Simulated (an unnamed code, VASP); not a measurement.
# The cost of calculations on HO4I

The system is a crystal of composition HO4I. A relaxation of cell and atoms at the r²SCAN+rVV10 level (6 atoms, 6×6×8 k mesh) finished in 50 s in the unnamed code, on 2 threads of an Intel Xeon 6975P-C (Granite Rapids).

Starting cell: 6 atoms, space group Cmmm, edges of 5.216, 5.216 and 2.895 Å, angles of 90°, 90° and 112.7°, 12.11 Å³ per atom. Relaxation of cell and atoms, run with the unnamed code. Settings: plane waves to 500 eV with PAW; a 6×6×8 k mesh; no spin polarisation. r²SCAN+rVV10 took 50 s on 2 threads of an Intel Xeon 6975P-C (Granite Rapids). Result: relaxed volume 10.53 Å³/atom, gap 0.47 eV.

The cell is the same as at the start above. Single point with forces and stress, computed with VASP 6.6.1. Settings: plane waves to 600 eV with PAW (H, I, O); a 4×4×6 k mesh; no spin polarisation; PBEsol. Result: gap 0.16 eV, pressure −0.3 GPa, largest force 0.071 eV/Å.

The r²SCAN+rVV10 run was launched with `dft run input.yaml --threads 2 --pin off --max-ram 2211MiB --backend cpu --events-out ev --progress --plain --runs-dir out`.

Each time is the wall time of a single run on a shared host, where other jobs can slow it. The times of the unnamed code are those of a development build of December 2026. Gaps are read on the k mesh, which can miss the band edges. The results hold for the settings shown, and need not be converged.
